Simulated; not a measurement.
# What PBE and CCSD(T) cost for HfB7

HfB7 has 8 atoms, and is taken here with a charge of −1 and with spin multiplicity 1. A run at the CCSD(T)/def2-SVPD level (175 basis functions) needed 49 s, on 4 threads of an Intel Xeon Platinum 8259CL (Cascade Lake), building on an earlier run. Every run below took under a minute.

Neighbour distances: Hf–B 2.19 Å, B–B 1.61 to 1.91 Å. Single points, run with an electronic-structure code. Settings: no search from other starts; core potential; started from an earlier run. Each run used 4 threads of an Intel Xeon Platinum 8259CL (Cascade Lake).

| Method | Basis | Energy (hartree) | Correlation energy (hartree) | HOMO–LUMO gap (eV) | Wall time | Notes |
| --- | --- | --- | --- | --- | --- | --- |
| PBE-D4 | def2-TZVPD (302 functions) | −221.59431 | – | 0.96 | 5.5 s | also forces |
| revPBE-D4 | def2-TZVPD (302 functions) | −221.87923 | – | 0.95 | 5.5 s |  |
| B97M-V | def2-TZVPD (302 functions) | −221.93208 | – | 0.95 | 16 s |  |
| r²SCAN-D4 | def2-TZVPD (302 functions) | −221.72617 | – | 1.09 | 6.5 s |  |
| CAM-B3LYP-D4 | def2-TZVPD (302 functions) | −221.57684 | – | 3.61 | 11 s |  |
| PBE0-D4 | def2-TZVPD (302 functions) | −221.56361 | – | 2.06 | 7.0 s |  |
| MP2 | def2-TZVPD (302 functions) | −221.03521 | −1.08873 | – | 12 s | 7 frozen orbitals |
| CCSD(T) | def2-SVPD (175 functions) | −220.73749 | −0.97923 | – | 49 s | 7 frozen orbitals |

No ratio to PBE-D4/def2-TZVPD is drawn for the higher levels, since the runs differ in settings.

The CCSD(T)/def2-SVPD run was launched with `dft run in.yaml --threads 4 --pin off --events-out ev --progress --plain --max-ram 4787MiB`.

Each time is the wall time of a single run on a shared host, where other jobs can slow it. The program was a development build of December 2026, and later builds may differ in speed. The results hold for the settings shown, and need not be converged.
